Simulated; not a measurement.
# Timings for CH3Cl2CuSi: HF and r²SCAN

CH3Cl2CuSi (SMILES Cl[SiH](Cl)[CH2][Cu]) has 8 atoms, and is taken here as neutral and with spin multiplicity 1. A run at the r²SCAN-D4/def2-SVP level (114 basis functions) needed 3.3 s, on 2 threads of an Arm Neoverse V1. Every run below took under ten seconds.

Neighbour distances include: Cu–C 1.97 Å, Si–Cl 2.04 Å, Si–C 1.87 Å, Si–H 1.46 Å. Single points, run with an electronic-structure code. Each one ran with 2 threads of an Arm Neoverse V1.

| Method | Basis | Energy (hartree) | Wall time | Notes |
| --- | --- | --- | --- | --- |
| r²SCAN-D4 | def2-SVP (114 functions) | −2889.64996 | 3.3 s | no search from other starts |
| HF | STO-3G (53 functions) | −2854.35040 | 6.3 s |  |

No ratio is drawn from the two times, since the runs differ in settings.

The r²SCAN-D4/def2-SVP run was launched with `dft run input.yaml --threads 2 --pin off --max-ram 4350MiB --events-out events.jsonl --progress --plain --runs-dir runs`.

Times are wall-clock times, each measured once on a shared host, where other jobs can slow it. The times of the program are those of a development build of December 2026. Unless noted, its times include a search for a lower state from other starts. The results hold for the settings shown, and need not be converged.
